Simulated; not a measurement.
How long does r²SCAN take for GaBiO2?

The system is a crystal of composition GaBiO2. A run at the r²SCAN level (4 atoms, 10×10×8 k mesh) took 57 s, on 1 thread of an Intel Xeon at 2.5 GHz (Skylake/Cascade Lake). Every run below took under a minute.

Starting cell: 4 atoms, space group P4mm, edges of 3.750, 3.750 and 4.600 Å, angles of 90°, 16.17 Å³ per atom. Relaxation of cell and atoms, computed with an electronic-structure code. Settings: plane waves to 420 eV with PAW; a 4×4×3 k mesh; no spin polarisation. PBE took 41 s on 1 thread of an Intel Xeon at 2.5 GHz (Skylake/Cascade Lake). Result: relaxed volume 16.55 Å³/atom, gap 0.19 eV.

Another cell: 4 atoms, space group P4mm, edges of 3.802, 3.802 and 4.592 Å, angles of 90°, 16.60 Å³ per atom. Single point with forces and stress, computed with an electronic-structure code. Settings: plane waves to 500 eV with PAW; a 10×10×8 k mesh; no spin polarisation. r²SCAN took 57 s on 1 thread of an Intel Xeon at 2.5 GHz (Skylake/Cascade Lake). Result: gap 0.42 eV, pressure −4.3 GPa, largest force 0.534 eV/Å.

The forces show that the atoms are well away from equilibrium.

The r²SCAN run was launched with:
    dft run input.yaml --threads 1 --pin off --max-ram 2560MiB --backend cpu --events-out ev --progress --plain --runs-dir out

Each time is the wall time of a single run on a host shared with other jobs, which makes it rough. The program was a development build of December 2026, and later builds may differ in speed. Gaps are read on the k mesh, which can miss the band edges. Results belong to these settings; their convergence is not shown here.
